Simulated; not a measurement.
# The cost of calculations on C5H5FN2

C5H5FN2 (SMILES Cc1nccc(F)n1) has 13 atoms, and is taken here as neutral and with spin multiplicity 1. A run at the CCSD(T)/def2-SVP level (137 basis functions) finished in 51 s, on 2 threads of an Arm Neoverse V2.

Neighbour distances: C–F 1.34 Å, C–N 1.32 to 1.35 Å, C–C 1.40 to 1.50 Å, C–H 1.10 to 1.11 Å. Single points, computed with an electronic-structure code. Hardware for each run: 2 threads of an Arm Neoverse V2.
- MP2 (def2-TZVPP, 318 functions; 8 frozen orbitals): 15 s; energy −402.17190 hartree, correlation energy −1.42523 hartree
- CCSD(T) (def2-SVP, 137 functions; 8 frozen orbitals): 51 s; energy −401.51811 hartree, correlation energy −1.23423 hartree

No cost ratio is given, since the runs differ in settings.

Another geometry was used too. Neighbour distances: C–F 1.34 Å, C–N 1.31 to 1.33 Å, C–C 1.39 to 1.49 Å, C–H 1.08 to 1.09 Å. Single point, computed with an electronic-structure code. Settings: def2-SVP (137 functions); no search from other starts. r²SCAN-D4 took 3.6 s on 2 threads of an Arm Neoverse V2. Result: energy −402.37975 hartree, HOMO–LUMO gap 4.38 eV.

The CCSD(T)/def2-SVP run was launched with `dft run input.yaml --threads 2 --pin off --max-ram 5220MiB --events-out events.jsonl --progress --plain --runs-dir runs`.

Times are wall-clock times, each measured once on a host shared with other jobs, which makes it rough. The program was a development build of December 2026, and later builds may differ in speed. Unless noted, its times include a search for a lower state from other starts. Results belong to these settings; their convergence is not shown here.
